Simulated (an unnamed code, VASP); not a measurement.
# The cost of calculations on Cu12O6

The system is a slab of composition Cu12O6. A relaxation of the atoms at the r²SCAN level (18 atoms, 6×6×1 k mesh) took 70 s in the unnamed code, on 4 threads of an Intel Xeon 6975P-C (Granite Rapids).

Starting cell: 18 atoms, edges of 6.003, 6.003 and 20.127 Å, angles of 90°, 90° and 120°. Relaxation of the atoms, run with the unnamed code. Settings: plane waves to 500 eV with PAW (an earlier set); a 6×6×1 k mesh; no spin polarisation. r²SCAN took 70 s on 4 threads of an Intel Xeon 6975P-C (Granite Rapids). Result: gap 0.76 eV.

Another structure of this composition: 18 atoms, edges of 6.080, 6.080 and 20.205 Å, angles of 90°, 90° and 120°. Single point with forces and stress, run with VASP 6.6.1. Settings: plane waves to 520 eV with PAW (Cu, O); a 4×4×1 k mesh; no spin polarisation; PBE, with 1 MPI rank on an Intel Xeon. Result: gap 0.55 eV, largest force 0.080 eV/Å.

The r²SCAN run was launched with `dft run input.yaml --threads 4 --pin off --max-ram 12288MiB --backend cpu --events-out ev --progress --plain --runs-dir out`.

Times are wall-clock times, each measured once on a shared host, where other jobs can slow it. The unnamed code was a development build of December 2026, and later builds may differ in speed. Gaps lie between the cell's highest filled and lowest empty level on the k mesh. Results belong to these settings; their convergence is not shown here.
